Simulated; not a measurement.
# How long does MP2 take for Ge6N?

Ge6N has 7 atoms, and is taken here as neutral and with spin multiplicity 2. A run at the MP2/def2-SVP level (206 basis functions) took 24 s, on 6 threads of an Intel Xeon at 2.7 GHz, building on an earlier run. Every run below took under a minute.

Neighbour distances: Ge–Ge 2.54 to 2.77 Å, Ge–N 2.22 to 2.26 Å. Single points, computed with an electronic-structure code. Settings: unrestricted; no search from other starts; started from an earlier run. Each one ran with 6 threads of an Intel Xeon at 2.7 GHz.

| Method | Basis | Energy (hartree) | Correlation energy (hartree) | Wall time | Notes |
| --- | --- | --- | --- | --- | --- |
| PBE-D4 | def2-SVP (206 functions) | −12513.35685 | – | 4.6 s |  |
| r²SCAN-D4 | def2-TZVP (319 functions) | −12516.79932 | – | 28 s |  |
| PBE0-D4 | def2-SVP (206 functions) | −12513.62642 | – | 14 s |  |
| MP2 | def2-SVP (206 functions) | −12506.51431 | −1.54746 | 24 s | 55 frozen orbitals |

No ratio to PBE-D4/def2-SVP is drawn for r²SCAN-D4/def2-TZVP, PBE0-D4/def2-SVP or MP2/def2-SVP, because of different settings or a start from an earlier run.

The MP2/def2-SVP run was launched with `dft run in.yaml --threads 6 --pin off --events-out ev --progress --plain --max-ram 7833MiB`.

Each time is the wall time of a single run on a shared host, where other jobs can slow it. The program was a development build of December 2026, and later builds may differ in speed. Results belong to these settings; their convergence is not shown here.
